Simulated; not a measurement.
Zr2NHF6: results and run times by method

Zr2NHF6 has 10 atoms, and is taken here as neutral and with spin multiplicity 1. A run at the CCSD(T)/def2-SVP level (165 basis functions) needed 3.1 min, on 4 threads of an Arm Neoverse V2, building on an earlier run. Every run below took under five minutes.

Neighbour distances: Zr–Zr 3.32 Å, Zr–F 1.91 to 2.42 Å, Zr–N 1.98 to 2.12 Å, N–H 1.03 Å. Single points, run with an electronic-structure code. Settings: no search from other starts. Hardware for each run: 4 threads of an Arm Neoverse V2.

Method     Basis                      Energy (hartree)  Correlation energy (hartree)  HOMO–LUMO gap (eV)  Wall time  Notes
PBE-D4     def2-TZVP (303 functions)  −748.85159        –                             4.30                4.1 s      core potential; started from an earlier run
r²SCAN-D4  def2-TZVP (303 functions)  −749.22239        –                             4.79                8.5 s      core potential; started from an earlier run
HF         STO-3G (90 functions)      −7649.74647       –                             13.52               1.0 s
PBE0-D4    def2-TZVP (303 functions)  −748.77347        –                             6.51                7.5 s      core potential; started from an earlier run
ωB97X-V    def2-TZVP (303 functions)  −749.14617        –                             11.01               18 s       core potential; started from an earlier run
PBE-QIDH   def2-TZVP (303 functions)  −748.54552        –                             –                   14 s       7 frozen orbitals; core potential; started from an earlier run
MP2        def2-TZVP (303 functions)  −747.96074        −2.34049                      –                   8.5 s      7 frozen orbitals; core potential; started from an earlier run
RPA@PBE    def2-TZVP (303 functions)  −748.88695        −3.43965                      –                   15 s       7 frozen orbitals; core potential; started from an earlier run
CCSD(T)    def2-SVP (165 functions)   −746.62441        −1.83184                      –                   3.1 min    7 frozen orbitals; core potential; started from an earlier run

No ratio to PBE-D4/def2-TZVP is drawn for the higher levels, because of different settings or a start from an earlier run.

The CCSD(T)/def2-SVP run was launched with:
    dft run in.yaml --threads 4 --pin off --events-out ev --progress --plain --max-ram 4787MiB

Times are wall-clock times, each measured once on a host shared with other jobs, which makes it rough. The times of the program are those of a development build of December 2026. The results hold for the settings shown, and need not be converged.
